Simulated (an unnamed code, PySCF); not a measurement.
# Timings for C3H7FSn: LDA, CCSD(T) and more

C3H7FSn (SMILES C=[CH][SnH]([CH3])[F]) has 12 atoms, and is taken here as neutral and with spin multiplicity 1. A run at the CCSD(T)/def2-TZVPP level (272 basis functions) finished in 98 s in the unnamed code, on 4 threads of an AMD EPYC 9R45 (Zen 5).

Neighbour distances include: Sn–F 1.94 Å, Sn–C 2.12 to 2.13 Å, C–C 1.33 Å, Sn–H 1.71 Å. Single points, run with the unnamed code. Settings: core potential. Hardware for each run: 4 threads of an AMD EPYC 9R45 (Zen 5).

| Method | Basis | Energy (hartree) | Correlation energy (hartree) | HOMO–LUMO gap (eV) | Dipole (D) | Wall time | Notes |
| --- | --- | --- | --- | --- | --- | --- | --- |
| LDA | def2-TZVPP (272 functions) | −430.65355 | – | 5.10 | – | 0.60 s |  |
| revPBE-D4 | def2-TZVPP (272 functions) | −432.76265 | – | 5.26 | – | 0.90 s |  |
| B97M-V | def2-TZVPP (272 functions) | −432.73404 | – | 5.79 | – | 3.3 s |  |
| r²SCAN-D4 | def2-TZVPP (272 functions) | −432.72963 | – | 5.71 | 3.19 | 1.8 s | also forces |
| HSE06-D4 | def2-TZVPP (272 functions) | −432.51585 | – | 6.67 | – | 1.4 s |  |
| PBE0-D4 | def2-TZVPP (272 functions) | −432.52963 | – | 7.45 | – | 1.4 s |  |
| r²SCAN0-D4 | def2-TZVPP (272 functions) | −432.67577 | – | 7.74 | – | 1.8 s |  |
| B2PLYP | def2-TZVPP (272 functions) | −432.38927 | – | – | – | 2.5 s | 8 frozen orbitals |
| MP2 | def2-QZVPP (520 functions) | −431.92546 | −1.35403 | – | – | 9.0 s | 8 frozen orbitals |
| RPA@PBE | def2-TZVPP (272 functions) | −432.18798 | −1.69431 | – | – | 2.4 s | 8 frozen orbitals |
| CCSD(T) | def2-TZVPP (272 functions) | −431.71276 | −1.15413 | – | – | 98 s | 8 frozen orbitals |

With matching settings and hardware, B2PLYP/def2-TZVPP took about 0.76 times as long as B97M-V/def2-TZVPP, RPA@PBE/def2-TZVPP about 0.73 times and CCSD(T)/def2-TZVPP about 30 times. A ratio under one can come from fewer iterations or a quieter host. No ratio to B97M-V/def2-TZVPP is drawn for MP2/def2-QZVPP, since the runs differ in settings.

Neighbour distances include: Sn–F 1.94 Å, Sn–C 2.12 to 2.13 Å, C–C 1.33 Å, Sn–H 1.71 Å. Single points with forces, run with PySCF 2.14.0. Settings: 3-21G (81 functions). Each one ran with 1 thread of an Intel Xeon at 2.5 GHz (Skylake/Cascade Lake).

| Method | Energy (hartree) | Correlation energy (hartree) | HOMO–LUMO gap (eV) | Dipole (D) | Notes |
| --- | --- | --- | --- | --- | --- |
| HF | −6212.23187 | – | 13.92 | 3.40 |  |
| PBE0 | −6215.39203 | – | 7.67 | 2.88 |  |
| MP2 | −6212.67098 | −0.43911 | – | – | 22 frozen orbitals |

The CCSD(T)/def2-TZVPP run was launched with `dft run in.yaml --threads 4 --pin off --events-out ev --progress --plain --max-ram 10444MiB`.

Times are wall-clock times, each measured once on a host shared with other jobs, which makes it rough. The unnamed code was a development build of December 2026, and later builds may differ in speed. Unless noted, its times include a search for a lower state from other starts. Results belong to these settings; their convergence is not shown here.
